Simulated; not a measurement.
# The cost of calculations on Au2Br

Au2Br has 3 atoms, and is taken here with a charge of +1 and with spin multiplicity 3, which need not be its ground state. A run at the PBE0-D4/def2-TZVP level (128 basis functions) took 24 s, on 4 threads of an Arm Neoverse V2. Every run below took under a minute.

Neighbour distances: Au–Au 2.55 Å, Au–Br 2.38 Å. Single points, computed with an electronic-structure code. Settings: def2-TZVP (128 functions); unrestricted; no search from other starts; core potential. Each run used 4 threads of an Arm Neoverse V2.
- PBE-D4 (started from an earlier run): 9.0 s; energy −2845.02461 hartree
- r²SCAN-D4 (started from an earlier run): 35 s; energy −2845.42015 hartree
- PBE0-D4: 24 s; energy −2845.01092 hartree

No ratio to PBE-D4 is drawn for r²SCAN-D4 or PBE0-D4, because of different settings or a start from an earlier run.

The PBE0-D4 run was launched with `dft run in.yaml --threads 4 --pin off --events-out ev --progress --plain --max-ram 3916MiB`.

Times are wall-clock times, each measured once on a shared host, where other jobs can slow it. The program was a development build of December 2026, and later builds may differ in speed. Results belong to these settings; their convergence is not shown here.
